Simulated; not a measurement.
The cost of calculations on InGeNH2F2

InGeNH2F2 has 7 atoms, and is taken here as neutral and with spin multiplicity 1. A run at the CCSD(T)/def2-SVP level (110 basis functions) took 23 s, on 2 threads of an Arm Neoverse V2.

Neighbour distances include: In–Ge 3.20 Å, In–N 2.53 Å, Ge–F 1.90 Å, Ge–N 2.03 Å. Single points, computed with an electronic-structure code. Settings: core potential. Each run used 2 threads of an Arm Neoverse V2.

Method   Basis                       Energy (hartree)  Correlation energy (hartree)  HOMO–LUMO gap (eV)  Dipole (D)  Wall time  Notes
PBE0     def2-TZVPD (245 functions)  −2522.54465       –                             5.37                3.09        15 s       also forces
MP2      def2-TZVPP (219 functions)  −2520.57360       −1.23706                      –                   –           8.1 s      16 frozen orbitals
CCSD(T)  def2-SVP (110 functions)    −2519.62646       −0.87675                      –                   –           23 s       16 frozen orbitals

No ratio to PBE0/def2-TZVPD is drawn for MP2/def2-TZVPP or CCSD(T)/def2-SVP, since the runs differ in settings.

The CCSD(T)/def2-SVP run was launched with:
    dft run input.yaml --threads 2 --pin off --max-ram 4350MiB --events-out events.jsonl --progress --plain --runs-dir runs

Each time is the wall time of a single run on a host shared with other jobs, which makes it rough. The program was a development build of December 2026, and later builds may differ in speed. Unless noted, its times include a search for a lower state from other starts. Results belong to these settings; their convergence is not shown here.
